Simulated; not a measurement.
How long does CCSDT(Q) take for BGeSiH?

BGeSiH has 4 atoms, and is taken here as neutral and with spin multiplicity 1. A run at the CCSDT(Q)/cc-pVTZ level (121 basis functions) finished in 15 s, on one NVIDIA H100 GPU and 2 threads of an AMD EPYC 7R13 (Zen 3). Every run below took under a minute.

Neighbour distances: Ge–Si 2.25 Å, B–Ge 2.04 Å, B–Si 1.95 Å, Si–H 1.49 Å. Single points, computed with an electronic-structure code.

Method    Basis                    Energy (hartree)  Correlation energy (hartree)  Dipole (D)  Wall time  Hardware                                               Notes
PBE       cc-pVDZ (64 functions)   −2391.26731       –                             –           16 s       1 thread, Intel Xeon Platinum 8488C (Sapphire Rapids)  unrestricted
revPBE    cc-pVDZ (64 functions)   −2391.54887       –                             –           17 s       1 thread, Intel Xeon Platinum 8488C (Sapphire Rapids)  unrestricted
B97M-V    cc-pVDZ (64 functions)   −2391.31064       –                             –           47 s       1 thread, Intel Xeon Platinum 8488C (Sapphire Rapids)  unrestricted
r²SCAN    cc-pVDZ (64 functions)   −2391.71209       –                             1.19        44 s       1 thread, Intel Xeon Platinum 8488C (Sapphire Rapids)  unrestricted; also forces
HF        cc-pVDZ (64 functions)   −2389.37504       –                             –           14 s       1 thread, Intel Xeon Platinum 8488C (Sapphire Rapids)  unrestricted
B3LYP     cc-pVDZ (64 functions)   −2391.82591       –                             –           15 s       1 thread, Intel Xeon Platinum 8488C (Sapphire Rapids)  unrestricted
PBE0      cc-pVDZ (64 functions)   −2391.34467       –                             1.19        18 s       1 thread, Intel Xeon Platinum 8488C (Sapphire Rapids)  unrestricted; also forces
ωB97M-V   cc-pVDZ (64 functions)   −2391.60793       –                             1.19        40 s       1 thread, Intel Xeon Platinum 8488C (Sapphire Rapids)  unrestricted; also forces
B2PLYP    cc-pVDZ (64 functions)   −2391.18438       –                             –           21 s       1 thread, Intel Xeon Platinum 8488C (Sapphire Rapids)  20 frozen orbitals; unrestricted
MP2       6-31G* (71 functions)    −2389.31747       −0.24078                      –           8.5 s      1 thread, Intel Xeon Platinum 8488C (Sapphire Rapids)  20 frozen orbitals; also forces
RPA@PBE   cc-pVDZ (64 functions)   −2389.77258       −0.43829                      –           21 s       1 thread, Intel Xeon Platinum 8488C (Sapphire Rapids)  20 frozen orbitals; unrestricted
CCSD(T)   cc-pVDZ (64 functions)   −2389.65478       −0.30092                      –           11 s       1 thread, Intel Xeon Platinum 8488C (Sapphire Rapids)  20 frozen orbitals; also forces
CCSD(T)   cc-pVTZ (121 functions)  −2389.79187       −0.35268                      –           28 s       1 thread, AMD EPYC 7R13 (Zen 3)                        20 frozen orbitals; also forces
CCSDT(Q)  cc-pVDZ (64 functions)   −2389.65839       −0.30453                      –           28 s       1 thread, Intel Xeon Platinum 8488C (Sapphire Rapids)  20 frozen orbitals
CCSDT(Q)  cc-pVTZ (121 functions)  −2389.79584       −0.35665                      –           15 s       1 × NVIDIA H100 + 2 threads, AMD EPYC 7R13 (Zen 3)     20 frozen orbitals

No ratio to PBE/cc-pVDZ is drawn for the higher levels, because of different hardware or settings or searches for a lower state. ⟨S²⟩ of the unrestricted determinant reaches 1.08, against 0.00 for a pure spin state. CCSDT(Q)/cc-pVTZ lies 3.97 millihartree below CCSD(T)/cc-pVTZ. A busy host probably lengthened the run of CCSDT(Q)/cc-pVTZ.

The CCSDT(Q)/cc-pVTZ run was launched with:
    dft run in.yaml --threads 2 --pin off --events-out ev --progress --plain --max-ram 24576MiB --backend cuda --devices 0, --max-vram 18GiB

Times are wall-clock times, each measured once on a host shared with other jobs, which makes it rough. Other jobs may have used the GPU too. The times of the program are those of a development build of December 2026. Unless noted, its times include a search for a lower state from other starts. Results belong to these settings; their convergence is not shown here.
